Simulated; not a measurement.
# What PBE and CCSD(T) cost for C2H4BO

C2H4BO has 8 atoms, and is taken here with a charge of +1 and with spin multiplicity 1. A run at the CCSD(T)/def2-TZVPP level (180 basis functions) finished in 22 s, on 2 threads of an Intel Xeon 6975P-C (Granite Rapids). Every run below took under a minute.

Neighbour distances: C–O 1.46 Å, B–C 1.35 to 1.42 Å, O–H 0.98 Å, C–H 1.07 to 1.08 Å. Single points, computed with an electronic-structure code. Settings: def2-TZVPP (180 functions). Hardware for each run: 2 threads of an Intel Xeon 6975P-C (Granite Rapids).

| Method | Energy (hartree) | Correlation energy (hartree) | HOMO–LUMO gap (eV) | Wall time | Notes |
| --- | --- | --- | --- | --- | --- |
| PBE-D4 | −178.07006 | – | – | 1.1 s |  |
| r²SCAN-D4 | −178.18243 | – | – | 1.9 s |  |
| B3LYP-D4 | −178.30092 | – | – | 1.5 s |  |
| PBE0-D4 | −178.06845 | – | 3.13 | 1.4 s |  |
| ωB97M-V | −178.20655 | – | – | 3.5 s |  |
| CCSD(T) | −177.91602 | −0.69980 | – | 22 s | 4 frozen orbitals |

On like hardware and at like settings, r²SCAN-D4 took about 1.6 times as long as PBE-D4, ωB97M-V about 3.1 times and CCSD(T) about 19 times.

The CCSD(T) run was launched with `dft run in.yaml --threads 2 --pin off --events-out ev --progress --plain --max-ram 4352MiB`.

Each time is the wall time of a single run on a shared host, where other jobs can slow it. The program was a development build of December 2026, and later builds may differ in speed. Unless noted, its times include a search for a lower state from other starts. Results belong to these settings; their convergence is not shown here.
